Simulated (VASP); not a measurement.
# Timings for CuAl5: LDA, r²SCAN and more

The system is a crystal of composition CuAl5. A run at the r²SCAN level (6 atoms, 18×18×4 k mesh) needed 15 min in VASP, with 1 MPI rank on an Intel Xeon Platinum 8259CL (Cascade Lake).

Cell: 6 atoms, space group P-3m1, edges of 2.845, 2.845 and 13.366 Å, angles of 90°, 90° and 120°, 15.61 Å³ per atom. Single points with forces and stress, run with VASP 6.6.1. Settings: an 18×18×4 k mesh; no spin polarisation.

| Method | Basis | Gap (eV) | Pressure (GPa) | Largest force (eV/Å) | Wall time | Hardware | Notes |
| --- | --- | --- | --- | --- | --- | --- | --- |
| LDA | PAW (Al, Cu), 600 eV | none | −4.4 | 0.222 | 5.3 min | 1 MPI rank, AMD EPYC (Zen 5) |  |
| PBEsol | PAW (Al, Cu), 600 eV | none | −2.1 | 0.111 | 5.8 min | 1 MPI rank, AMD EPYC (Zen 5) |  |
| r²SCAN | PAW (Al, Cu), 520 eV | none | −3.3 | 0.019 | 15 min | 1 MPI rank, Intel Xeon Platinum 8259CL (Cascade Lake) | also fields on a grid |

No ratio to LDA is drawn for r²SCAN, since the runs differ in hardware and settings. The time of r²SCAN includes a first step with PBE, which took 4.2 min.

Each step of the r²SCAN run was launched with `mpirun -np 1 vasp_std > vasp.out`.

Each time is the wall time of a single run on a host shared with other jobs, which makes it rough. The results hold for the settings shown, and need not be converged.
